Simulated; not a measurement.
# C2H3BO: results and run times by method

C2H3BO has 7 atoms, and is taken here with a charge of +1 and with spin multiplicity 2. A run at the CCSD(T)/def2-TZVPP level (166 basis functions) needed 2.1 min, on 2 threads of an Arm Neoverse V2. Every run below took under five minutes.

Neighbour distances include: B–O 1.35 Å, C–C 1.21 Å, B–C 1.53 Å, O–H 0.96 Å. Single points, computed with an electronic-structure code. Settings: unrestricted. Each run used 2 threads of an Arm Neoverse V2.

| Method | Basis | Energy (hartree) | Correlation energy (hartree) | Wall time | Notes |
| --- | --- | --- | --- | --- | --- |
| PBE-D4 | def2-TZVPP (166 functions) | −177.52943 | – | 11 s |  |
| r²SCAN-D4 | def2-TZVPP (166 functions) | −177.65028 | – | 18 s |  |
| B3LYP-D4 | def2-TZVPP (166 functions) | −177.76440 | – | 9.5 s |  |
| PBE0-D4 | def2-TZVPP (166 functions) | −177.53466 | – | 10 s |  |
| ωB97M-V | def2-TZVPP (166 functions) | −177.68271 | – | 31 s |  |
| B2PLYP | def2-TZVPP (166 functions) | −177.60640 | – | 14 s | 4 frozen orbitals |
| MP2 | def2-QZVPP (318 functions) | −177.36703 | −0.61386 | 77 s | 4 frozen orbitals |
| CCSD(T) | def2-TZVPP (166 functions) | −177.37344 | −0.62840 | 2.1 min | 4 frozen orbitals |

No ratio to PBE-D4/def2-TZVPP is drawn for the higher levels, because of different settings or searches for a lower state.

The CCSD(T)/def2-TZVPP run was launched with `dft run in.yaml --threads 2 --pin off --events-out ev --progress --plain --max-ram 4352MiB`.

Each time is the wall time of a single run on a host shared with other jobs, which makes it rough. The times of the program are those of a development build of December 2026. Unless noted, its times include a search for a lower state from other starts. Results belong to these settings; their convergence is not shown here.
